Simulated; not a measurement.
# What PBEsol and HSE06 cost for Si215S

The system is a supercell of composition Si215S with a charge of +1 per cell. A run at the HSE06 level (216 atoms, 1×1×1 shifted k mesh) finished in 7.2 min, on one NVIDIA GB200 GPU and 8 threads of an Arm Neoverse V2. Every run below took under ten minutes.

Cell: 216 atoms, edges of 16.298 Å, angles of 90°, 20.04 Å³ per atom. Single point with forces, populations and analysis of states, computed with an electronic-structure code. Settings: plane waves to 420 eV with PAW; a 1×1×1 shifted k mesh; spin-polarised; symmetry off. HSE06 took 7.2 min on one NVIDIA GB200 GPU and 8 threads of an Arm Neoverse V2. Result: largest force 0.048 eV/Å.

At one k point in this cell, the results of HSE06 may be off.

Starting cell: 216 atoms, edges of 16.298 Å, angles of 90°, 20.04 Å³ per atom. Its atoms' positions may differ from those above. Relaxation of the atoms, computed with an electronic-structure code. Further output: populations. Settings: plane waves to 420 eV with PAW; a 1×1×1 shifted k mesh; spin-polarised; symmetry off. PBEsol took 16 s on one NVIDIA GB200 GPU and 8 threads of an Arm Neoverse V2. Result: gap 0.10 eV, net moment 0.98 μB.

The HSE06 run was launched with `dft run in.yaml --threads 8 --pin off --max-ram 118750MiB --runs-dir r --events-out ev --progress --plain --backend cuda --devices 0, --max-vram 170GiB`.

Each time is the wall time of a single run on a host shared with other jobs, which makes it rough. Other jobs may have used the GPU too. The program was a development build of December 2026, and later builds may differ in speed. With spin, its times can include a search for a lower state. Gaps lie between the cell's highest filled and lowest empty level on the k mesh. The results hold for the settings shown, and need not be converged.
